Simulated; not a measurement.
Timings for Cd3: PBE, CCSD(T) and more

Cd3 has 3 atoms, and is taken here as neutral and with spin multiplicity 5, which need not be its ground state. A run at the CCSD(T)/def2-TZVP level (120 basis functions) took 33 s, on 4 threads of an Arm Neoverse V1, building on an earlier run.

Neighbour distances: Cd–Cd 2.85 Å. Single points, computed with an electronic-structure code. Settings: unrestricted; no search from other starts. Each one ran with 4 threads of an Arm Neoverse V1.

Method     Basis                      Energy (hartree)  Correlation energy (hartree)  Wall time  Notes
LDA        def2-TZVP (120 functions)  −502.29933        –                             0.90 s     core potential; started from an earlier run
PBE        def2-TZVP (120 functions)  −503.18977        –                             1.7 s      core potential; started from an earlier run
r²SCAN     def2-TZVP (120 functions)  −503.35355        –                             4.2 s      core potential; started from an earlier run
HF         STO-3G (81 functions)      −16234.57471      –                             6.0 s
B3LYP      def2-TZVP (120 functions)  −503.34468        –                             3.2 s      core potential; started from an earlier run
CAM-B3LYP  def2-TZVP (120 functions)  −503.06738        –                             4.7 s      core potential; started from an earlier run
r²SCAN0    def2-TZVP (120 functions)  −503.24469        –                             7.0 s      core potential; started from an earlier run
PBE-QIDH   def2-TZVP (120 functions)  −502.79419        –                             6.0 s      no frozen orbitals; core potential; started from an earlier run
RPA@PBE    def2-TZVP (120 functions)  −502.36380        −1.90482                      4.1 s      no frozen orbitals; core potential; started from an earlier run
CCSD(T)    def2-TZVP (120 functions)  −501.93625        −1.41991                      33 s       no frozen orbitals; core potential; started from an earlier run

No ratio to PBE/def2-TZVP is drawn for the higher levels, because of different settings or a start from an earlier run.

The CCSD(T)/def2-TZVP run was launched with:
    dft run in.yaml --threads 4 --pin off --events-out ev --progress --plain --max-ram 3916MiB

Times are wall-clock times, each measured once on a host shared with other jobs, which makes it rough. The times of the program are those of a development build of December 2026. Results belong to these settings; their convergence is not shown here.
